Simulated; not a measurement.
# Timings for YHO2: PBE, HSE06 and more

The system is a crystal of composition YHO2. A run at the HSE06 level (8 atoms, 4×4×4 k mesh) needed 66 s, on 4 threads of an Arm Neoverse V2.

Cell: 8 atoms, space group Pmn2_1, edges of 3.496, 4.858 and 5.452 Å, angles of 90°, 11.57 Å³ per atom. Single points with forces, stress and bands on a path, run with an electronic-structure code. Settings: no spin polarisation. Each one ran with 4 threads of an Arm Neoverse V2.
- PBE (plane waves to 420 eV with PAW; 8×6×6 mesh): 8.8 s; gap 4.90 eV, pressure 2.6 GPa, largest force 0.389 eV/Å
- r²SCAN (plane waves to 500 eV with PAW; 8×6×6 mesh): 13 s; gap 5.43 eV, pressure 0.0 GPa, largest force 0.001 eV/Å
- HSE06 (plane waves to 420 eV with PAW; 4×4×4 mesh): 66 s; gap 6.43 eV, pressure −0.7 GPa, largest force 0.145 eV/Å
- PBE0 (plane waves to 420 eV with PAW; 4×4×4 mesh): 68 s; gap 7.16 eV, pressure −0.7 GPa, largest force 0.145 eV/Å

No ratio to PBE is drawn for r²SCAN, HSE06 or PBE0, since the runs differ in settings.

Starting cell: 8 atoms, space group Pmn2_1, edges of 3.511, 4.883 and 5.497 Å, angles of 90°, 11.78 Å³ per atom. Relaxation of cell and atoms, computed with an electronic-structure code. Settings: plane waves to 500 eV with PAW; a 6×6×4 k mesh; no spin polarisation. r²SCAN took 48 s on 4 threads of an Arm Neoverse V2. Result: relaxed volume 11.57 Å³/atom, gap 5.44 eV.

The HSE06 run was launched with `dft run input.yaml --threads 4 --pin off --max-ram 5529MiB --backend cpu --events-out ev --progress --plain --runs-dir out`.

Times are wall-clock times, each measured once on a shared host, where other jobs can slow it. The times of the program are those of a development build of December 2026. Gaps are read on the k mesh, which can miss the band edges. Results belong to these settings; their convergence is not shown here.
